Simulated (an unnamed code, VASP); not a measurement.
What PBE and r²SCAN cost for CdAs

The system is a periodic cell of composition CdAs. A run at the r²SCAN level (2 atoms, 10×10×10 k mesh) needed 2.9 min in VASP, with 1 MPI rank on an AMD EPYC (Zen 3).

Starting cell: 2 atoms, edges of 4.150 Å, angles of 59.3°, 24.90 Å³ per atom. Relaxation of cell and atoms, computed with the unnamed code. Settings: plane waves to 420 eV with PAW; a 6×6×6 k mesh; no spin polarisation; PBE. Result: relaxed volume 22.69 Å³/atom, no gap.

Another cell: 2 atoms, space group Fm-3m, edges of 3.885 Å, angles of 60°, 20.73 Å³ per atom. Single point, run with VASP 6.6.1. Settings: plane waves to 550 eV with PAW (As, Cd); a 10×10×10 k mesh; no spin polarisation. r²SCAN took 2.9 min with 1 MPI rank on an AMD EPYC (Zen 3). Result: no gap, pressure 5.5 GPa.

The time of r²SCAN includes a first step with PBE, which took 30 s.

Each step of the r²SCAN run was launched with:
    mpirun -np 1 vasp_std > vasp.out

Times are wall-clock times, each measured once on a host shared with other jobs, which makes it rough. The unnamed code was a development build of December 2026. The results hold for the settings shown, and need not be converged.
